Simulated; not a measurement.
# What r²SCAN and CCSD(T) cost for CH3FGaN

CH3FGaN has 7 atoms, and is taken here as neutral and with spin multiplicity 1. A run at the CCSD(T)/def2-SVP level (89 basis functions) needed 20 s, on 2 threads of an AMD EPYC (Zen 3). Every run below took under a minute.

Neighbour distances include: Ga–N 2.34 Å, Ga–C 2.09 Å, C–F 1.41 Å, C–N 1.46 Å. Single points, run with an electronic-structure code. Hardware for each run: 2 threads of an AMD EPYC (Zen 3).

| Method | Basis | Energy (hartree) | Correlation energy (hartree) | Wall time | Notes |
| --- | --- | --- | --- | --- | --- |
| MP2 | def2-TZVPP (183 functions) | −2117.62389 | −0.83589 | 11 s | 12 frozen orbitals |
| CCSD(T) | def2-SVP (89 functions) | −2117.03125 | −0.72654 | 20 s | 12 frozen orbitals |

No ratio is drawn from the two times, since the runs differ in settings.

Another geometry was used too. Neighbour distances include: Ga–N 2.39 Å, Ga–C 2.17 Å, C–F 1.52 Å, C–N 1.47 Å. Single point, computed with an electronic-structure code. Settings: def2-SVP (89 functions); no search from other starts. r²SCAN-D4 took 4.5 s on 2 threads of an AMD EPYC (Zen 3). Result: energy −2118.81064 hartree.

The CCSD(T)/def2-SVP run was launched with `dft run input.yaml --threads 2 --pin off --max-ram 4350MiB --events-out events.jsonl --progress --plain --runs-dir runs`.

Each time is the wall time of a single run on a shared host, where other jobs can slow it. The times of the program are those of a development build of December 2026. Unless noted, its times include a search for a lower state from other starts. Results belong to these settings; their convergence is not shown here.
